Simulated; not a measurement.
# What PBE and PBE0 cost for V2N2

V2N2 has 4 atoms, and is taken here with a charge of +1 and with spin multiplicity 2. A run at the PBE0-D4/def2-TZVP level (152 basis functions) finished in 18 s, on 4 threads of an Arm Neoverse V1, building on an earlier run. Every run below took under a minute.

Neighbour distances: V–V 1.92 Å, V–N 1.88 Å, N–N 1.44 Å. Single points, computed with an electronic-structure code. Settings: def2-TZVP (152 functions); unrestricted; no search from other starts; started from an earlier run. Each run used 4 threads of an Arm Neoverse V1.

| Method | Energy (hartree) | Wall time |
| --- | --- | --- |
| PBE-D4 | −1996.68057 | 12 s |
| r²SCAN-D4 | −1997.09636 | 28 s |
| PBE0-D4 | −1996.61788 | 18 s |

No ratio to PBE-D4 is drawn for r²SCAN-D4 or PBE0-D4, because of a start from an earlier run.

The PBE0-D4 run was launched with `dft run in.yaml --threads 4 --pin off --events-out ev --progress --plain --max-ram 3916MiB`.

Times are wall-clock times, each measured once on a shared host, where other jobs can slow it. The program was a development build of December 2026, and later builds may differ in speed. Results belong to these settings; their convergence is not shown here.
